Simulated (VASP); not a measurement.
How long does r²SCAN take for P3N5?

The system is a crystal of composition P3N5. A run at the r²SCAN level (16 atoms, 6×6×4 k mesh) finished in 48 min in VASP, with 1 MPI rank on an Intel Xeon Platinum 8259CL (Cascade Lake).

Cell: 16 atoms, space group Cc, edges of 5.000, 5.000 and 9.160 Å, angles of 110.7°, 110.7° and 71.4°, 12.21 Å³ per atom. Single points with forces, stress and field gradients, run with VASP 6.6.1. Settings: plane waves to 520 eV with PAW (N, P); a 6×6×4 k mesh; no spin polarisation.

Method  Gap (eV)  Pressure (GPa)  Largest force (eV/Å)  Wall time  Hardware
LDA     3.54      −4.3            0.455                 8.0 min    1 MPI rank, AMD EPYC 7R13 (Zen 3)
r²SCAN  4.19      −3.1            0.480                 48 min     1 MPI rank, Intel Xeon Platinum 8259CL (Cascade Lake)

No cost ratio is given, since the runs differ in hardware and settings. From LDA to r²SCAN the gap goes from 3.54 to 4.19 eV. The time of r²SCAN includes a first step with PBE, which took 11 min.

Each step of the r²SCAN run was launched with:
    mpirun -np 1 vasp_std > vasp.out

Times are wall-clock times, each measured once on a shared host, where other jobs can slow it. Gaps are read on the k mesh, which can miss the band edges. Results belong to these settings; their convergence is not shown here.
